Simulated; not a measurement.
# C3H8GeO: results and run times by method

C3H8GeO (SMILES COC=[CH][GeH3]) has 13 atoms, and is taken here as neutral and with spin multiplicity 1. A run at the CCSD(T)/def2-SVP level (128 basis functions) needed 14 s, on 2 threads of an Intel Xeon 6975P-C (Granite Rapids).

Neighbour distances include: Ge–C 1.94 Å, C–O 1.35 to 1.41 Å, C–C 1.35 Å, Ge–H 1.54 to 1.55 Å. Single points, run with an electronic-structure code. Each one ran with 2 threads of an Intel Xeon 6975P-C (Granite Rapids).

| Method | Basis | Energy (hartree) | Correlation energy (hartree) | HOMO–LUMO gap (eV) | Dipole (D) | Wall time | Notes |
| --- | --- | --- | --- | --- | --- | --- | --- |
| PBE0 | def2-SVPD (185 functions) | −2270.43478 | – | 7.18 | 1.53 | 5.1 s | also forces |
| MP2 | def2-TZVPP (284 functions) | −2269.52337 | −0.99922 | – | – | 8.1 s | 13 frozen orbitals |
| CCSD(T) | def2-SVP (128 functions) | −2268.94194 | −0.90335 | – | – | 14 s | 13 frozen orbitals |

No ratio to PBE0/def2-SVPD is drawn for MP2/def2-TZVPP or CCSD(T)/def2-SVP, since the runs differ in settings.

Another geometry was used too. Neighbour distances include: Ge–C 1.93 Å, C–O 1.35 to 1.41 Å, C–C 1.33 Å, Ge–H 1.49 to 1.50 Å. Single point, run with an electronic-structure code. Settings: def2-SVP (128 functions); no search from other starts. r²SCAN-D4 took 1.6 s on 2 threads of an Intel Xeon 6975P-C (Granite Rapids). Result: energy −2270.78703 hartree, HOMO–LUMO gap 5.44 eV.

The CCSD(T)/def2-SVP run was launched with `dft run input.yaml --threads 2 --pin off --max-ram 5220MiB --events-out events.jsonl --progress --plain --runs-dir runs`.

Each time is the wall time of a single run on a host shared with other jobs, which makes it rough. The times of the program are those of a development build of December 2026. Unless noted, its times include a search for a lower state from other starts. Results belong to these settings; their convergence is not shown here.
